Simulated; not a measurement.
Timings for C2H9N2V: HF and r²SCAN

C2H9N2V has 14 atoms, and is taken here as neutral and with spin multiplicity 1. A run at the r²SCAN-D4/def2-SVP level (132 basis functions) finished in 4.2 s, on 2 threads of an Arm Neoverse V2.

Neighbour distances: V–N 1.59 to 2.26 Å, V–C 1.81 to 2.02 Å, N–H 1.02 Å, C–H 1.09 to 1.10 Å. Single points, computed with an electronic-structure code. Each run used 2 threads of an Arm Neoverse V2.

Method     Basis                     Energy (hartree)  HOMO–LUMO gap (eV)  Wall time  Notes
r²SCAN-D4  def2-SVP (132 functions)  −1134.69921       2.75                4.2 s      no search from other starts
HF         STO-3G (47 functions)     −1120.55783       –                   0.46 s

No cost ratio is given, since the runs differ in settings.

The r²SCAN-D4/def2-SVP run was launched with:
    dft run input.yaml --threads 2 --pin off --max-ram 6090MiB --events-out events.jsonl --progress --plain --runs-dir runs

Times are wall-clock times, each measured once on a shared host, where other jobs can slow it. The program was a development build of December 2026, and later builds may differ in speed. Unless noted, its times include a search for a lower state from other starts. Results belong to these settings; their convergence is not shown here.
